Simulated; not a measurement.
# Timings for TiHOI3: MP2 and CCSD(T)

TiHOI3 has 6 atoms, and is taken here as neutral and with spin multiplicity 3, which need not be its ground state. A run at the CCSD(T)/def2-SVP level (128 basis functions) needed 7.6 min, on 2 threads of an Arm Neoverse V2. Every run below took under ten minutes.

Neighbour distances: I–I 3.25 Å, Ti–I 2.59 to 2.75 Å, Ti–O 1.74 Å, O–H 0.96 Å. Single points, run with an electronic-structure code. Settings: unrestricted; core potential. Hardware for each run: 2 threads of an Arm Neoverse V2.

| Method | Basis | Energy (hartree) | Correlation energy (hartree) | Wall time | Notes |
| --- | --- | --- | --- | --- | --- |
| MP2 | def2-TZVPP (259 functions) | −1816.18720 | −2.08980 | 2.6 min | 18 frozen orbitals |
| CCSD(T) | def2-SVP (128 functions) | −1814.70306 | −0.84632 | 7.6 min | 18 frozen orbitals |

No ratio is drawn from the two times, since the runs differ in settings.

The CCSD(T)/def2-SVP run was launched with `dft run input.yaml --threads 2 --pin off --max-ram 6090MiB --events-out events.jsonl --progress --plain --runs-dir runs`.

Times are wall-clock times, each measured once on a shared host, where other jobs can slow it. The program was a development build of December 2026, and later builds may differ in speed. Unless noted, its times include a search for a lower state from other starts. The results hold for the settings shown, and need not be converged.
